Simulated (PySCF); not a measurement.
# The cost of calculations on C7H7FS2Si

C7H7FS2Si (SMILES Cc1cc2sc([SiH3])c(F)c2s1) has 18 atoms, and is taken here as neutral and with spin multiplicity 1. An NMR calculation at the B3LYP/6-31G* level (180 basis functions) finished in 55 s in PySCF, on 1 thread of an Arm Neoverse N1. Every run below took under a minute.

Neighbour distances include: C–S 1.73 to 1.75 Å, Si–C 1.88 Å, C–F 1.34 Å, C–C 1.36 to 1.49 Å. NMR calculations, run with PySCF 2.14.0 (with in-house routines). Settings: 6-31G* (180 functions); density fitting. Each one ran with 1 thread of an Arm Neoverse N1.
- B3LYP: 55 s; mean C shielding 78.3 ppm, mean H shielding 28.48 ppm, HOMO–LUMO gap 4.82 eV
- PBE0: 56 s; mean C shielding 82.3 ppm, mean H shielding 28.29 ppm, HOMO–LUMO gap 5.19 eV

Times are wall-clock times, each measured once on a shared host, where other jobs can slow it. Results belong to these settings; their convergence is not shown here.
